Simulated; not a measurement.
# CrSi47C48: results and run times by method

The system is a supercell of composition CrSi47C48 with a charge of +3 per cell. A run at the HSE06 level (96 atoms, 1×1×1 shifted k mesh) finished in 38 s, on one NVIDIA GB200 GPU and 8 threads of an Arm Neoverse V2.

Cell: 96 atoms, edges of 9.234, 10.663 and 10.076 Å, angles of 90°, 10.33 Å³ per atom. Single point with forces, populations and analysis of states, run with an electronic-structure code. Settings: plane waves to 420 eV with PAW; a 1×1×1 shifted k mesh; spin-polarised; symmetry off. HSE06 took 38 s on one NVIDIA GB200 GPU and 8 threads of an Arm Neoverse V2. Result: largest force 0.289 eV/Å.

At one k point in this cell, the results of HSE06 may be off.

Starting cell: 96 atoms, edges of 9.234, 10.663 and 10.076 Å, angles of 90°, 10.33 Å³ per atom. Its atoms' positions may differ from those above. Relaxation of the atoms, computed with an electronic-structure code. Further output: populations. Settings: plane waves to 420 eV with PAW; a 1×1×1 shifted k mesh; spin-polarised; symmetry off. PBEsol took 6.7 s on one NVIDIA GB200 GPU and 8 threads of an Arm Neoverse V2. Result: gap 0.05 eV, net moment 0.87 μB.

The HSE06 run was launched with `dft run in.yaml --threads 8 --pin off --max-ram 118750MiB --runs-dir r --events-out ev --progress --plain --backend cuda --devices 0, --max-vram 170GiB`.

Times are wall-clock times, each measured once on a host shared with other jobs, which makes it rough. Other jobs may have used the GPU too. The times of the program are those of a development build of December 2026. With spin, its times can include a search for a lower state. Gaps lie between the cell's highest filled and lowest empty level on the k mesh. The results hold for the settings shown, and need not be converged.
